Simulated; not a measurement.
# Timings for CH7NSi: PBE, CCSD(T) and more

CH7NSi has 10 atoms, and is taken here as neutral and with spin multiplicity 1. A run at the CCSD(T)/def2-TZVPP level (202 basis functions) needed 80 s, on 2 threads of an Arm Neoverse N1. Every run below took under five minutes.

Neighbour distances include: Si–N 1.72 Å, Si–C 1.86 Å, Si–H 1.49 to 1.50 Å, N–H 1.01 Å. Single points, run with an electronic-structure code. Each one ran with 2 threads of an Arm Neoverse N1.

| Method | Basis | Energy (hartree) | Correlation energy (hartree) | HOMO–LUMO gap (eV) | Wall time | Notes |
| --- | --- | --- | --- | --- | --- | --- |
| LDA | def2-TZVPP (202 functions) | −384.61315 | – | – | 1.9 s |  |
| PBE-D4 | def2-TZVPP (202 functions) | −386.36583 | – | – | 3.2 s |  |
| B97M-V | def2-TZVPP (202 functions) | −386.56463 | – | – | 15 s |  |
| r²SCAN-D4 | def2-TZVPP (202 functions) | −386.56242 | – | – | 7.0 s |  |
| HF | STO-3G (26 functions) | −380.84386 | – | – | 0.15 s |  |
| B3LYP-D4 | def2-TZVPP (202 functions) | −386.68705 | – | – | 3.9 s |  |
| PBE0-D4 | def2-TZVPP (202 functions) | −386.41070 | – | 8.00 | 4.2 s |  |
| ωB97M-V | def2-TZVPP (202 functions) | −386.56752 | – | – | 14 s |  |
| B2PLYP | def2-TZVPP (202 functions) | −386.43987 | – | – | 7.5 s | 7 frozen orbitals |
| MP2 | def2-QZVPP (394 functions) | −385.99340 | −0.56409 | – | 28 s | 7 frozen orbitals |
| RPA@PBE | def2-TZVPP (202 functions) | −386.29564 | −0.91545 | – | 7.0 s | 7 frozen orbitals |
| CCSD(T) | def2-TZVPP (202 functions) | −386.00283 | −0.58786 | – | 80 s | 7 frozen orbitals |

With matching settings and hardware, B2PLYP/def2-TZVPP took about 2.4 times as long as PBE-D4/def2-TZVPP, RPA@PBE/def2-TZVPP about 2.2 times and CCSD(T)/def2-TZVPP about 25 times. No ratio to PBE-D4/def2-TZVPP is drawn for MP2/def2-QZVPP, since the runs differ in settings.

Neighbour distances at the start include: Si–N 1.82 Å, Si–C 1.87 Å, Si–H 1.46 Å, N–H 1.06 Å. Geometry optimisations, run with an electronic-structure code.

| Method | Basis | Energy (hartree) | Dipole (D) | Wall time | Hardware |
| --- | --- | --- | --- | --- | --- |
| r²SCAN-D4 | STO-3G (26 functions) | −381.94896 | 1.64 | 26 s | 1 thread, Arm Neoverse V2 |
| CAM-B3LYP-D4 | cc-pVDZ (81 functions) | −386.53720 | 1.67 | 24 s | 2 threads, Arm Neoverse V1 |

No ratio is drawn from the two times, since the runs differ in hardware and settings.

The CCSD(T)/def2-TZVPP run was launched with `dft run in.yaml --threads 2 --pin off --events-out ev --progress --plain --max-ram 4352MiB`.

Each time is the wall time of a single run on a shared host, where other jobs can slow it. The program was a development build of December 2026, and later builds may differ in speed. Unless noted, its times include a search for a lower state from other starts. The results hold for the settings shown, and need not be converged.
